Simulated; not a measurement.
# C53N: results and run times by method

The system is a supercell of composition C53N with a charge of −1 per cell. A run at the HSE06 level (54 atoms, 1×1×1 shifted k mesh) needed 18 s, on one NVIDIA H100 GPU and 4 threads of an AMD EPYC 7R13 (Zen 3). Every run below took under a minute.

Cell: 54 atoms, edges of 7.539 Å, angles of 60°, 5.61 Å³ per atom. Single points with forces, populations and analysis of states, run with an electronic-structure code. Settings: a 1×1×1 shifted k mesh; no spin polarisation; symmetry off. Each run used one NVIDIA H100 GPU and 4 threads of an AMD EPYC 7R13 (Zen 3).

| Method | Basis | Gap (eV) | Largest force (eV/Å) | Wall time |
| --- | --- | --- | --- | --- |
| r²SCAN | PAW, 500 eV | 1.61 | 0.209 | 6.2 s |
| HSE06 | PAW, 420 eV | 2.44 | 0.613 | 18 s |

No cost ratio is given, since the runs differ in settings.

The HSE06 run was launched with `dft run in.yaml --threads 4 --pin off --max-ram 42750MiB --runs-dir r --events-out ev --progress --plain --backend cuda --devices 0, --max-vram 37GiB`.

Each time is the wall time of a single run on a shared host, where other jobs can slow it. Other jobs may have used the GPU too. The times of the program are those of a development build of December 2026. Gaps lie between the cell's highest filled and lowest empty level on the k mesh. The 1×1×1 mesh is coarse, and a denser one would cost more. Results belong to these settings; their convergence is not shown here.
